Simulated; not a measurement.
Timings for CH4GaS: r²SCAN, CCSD(T) and more

CH4GaS (SMILES [CH3][Ga][SH]) has 7 atoms, and is taken here as neutral and with spin multiplicity 2. A run at the CCSD(T)/def2-SVP level (84 basis functions) took 7.8 s, on 2 threads of an Arm Neoverse V2. Every run below took under ten seconds.

Neighbour distances: Ga–S 2.24 Å, Ga–C 2.00 Å, S–H 1.35 Å, C–H 1.10 Å. Single points, run with an electronic-structure code. Settings: unrestricted. Each one ran with 2 threads of an Arm Neoverse V2.

Method   Basis                       Energy (hartree)  Correlation energy (hartree)  Dipole (D)  Wall time  Notes
PBE0     def2-TZVPD (173 functions)  −2363.14987       –                             2.05        6.9 s      also forces
MP2      def2-TZVPP (177 functions)  −2361.58368       −0.56230                      –           3.6 s      15 frozen orbitals
CCSD(T)  def2-SVP (84 functions)     −2361.10369       −0.51440                      –           7.8 s      15 frozen orbitals

No ratio to PBE0/def2-TZVPD is drawn for MP2/def2-TZVPP or CCSD(T)/def2-SVP, since the runs differ in settings.

Another geometry was used too. Neighbour distances: Ga–S 2.35 Å, Ga–C 2.17 Å, S–H 1.33 Å, C–H 1.09 Å. Single point, run with an electronic-structure code. Settings: def2-SVP (84 functions); unrestricted; no search from other starts. r²SCAN-D4 took 2.1 s on 2 threads of an Arm Neoverse V2. Result: energy −2363.09632 hartree.

The CCSD(T)/def2-SVP run was launched with:
    dft run input.yaml --threads 2 --pin off --max-ram 4350MiB --events-out events.jsonl --progress --plain --runs-dir runs

Each time is the wall time of a single run on a shared host, where other jobs can slow it. The times of the program are those of a development build of December 2026. Unless noted, its times include a search for a lower state from other starts. Results belong to these settings; their convergence is not shown here.
